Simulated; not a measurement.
# The cost of calculations on SnCl

The system is a crystal of composition SnCl. A run at the r²SCAN level (4 atoms, 12×12×6 k mesh) needed 23 s, on 1 thread of an Intel Xeon 6975P-C (Granite Rapids).

Cell: 4 atoms, space group P-3m1, edges of 4.939, 4.939 and 8.475 Å, angles of 90°, 90° and 120°, 44.76 Å³ per atom. Single points with forces and stress, computed with an electronic-structure code. Settings: a 12×12×6 k mesh; no spin polarisation. Each run used 1 thread of an Intel Xeon 6975P-C (Granite Rapids).
- PBE (plane waves to 420 eV with PAW; also bands on a path, DOS, Bader charges, populations and fields on a grid): 68 s; no gap, pressure 0.0 GPa, largest force 0.001 eV/Å
- r²SCAN (plane waves to 500 eV with PAW): 23 s; no gap, pressure −1.0 GPa, largest force 0.258 eV/Å

No ratio is drawn from the two times, since the runs differ in settings.

The r²SCAN run was launched with `dft run input.yaml --threads 1 --pin off --max-ram 2560MiB --backend cpu --events-out ev --progress --plain --runs-dir out`.

Each time is the wall time of a single run on a shared host, where other jobs can slow it. The times of the program are those of a development build of December 2026. The results hold for the settings shown, and need not be converged.
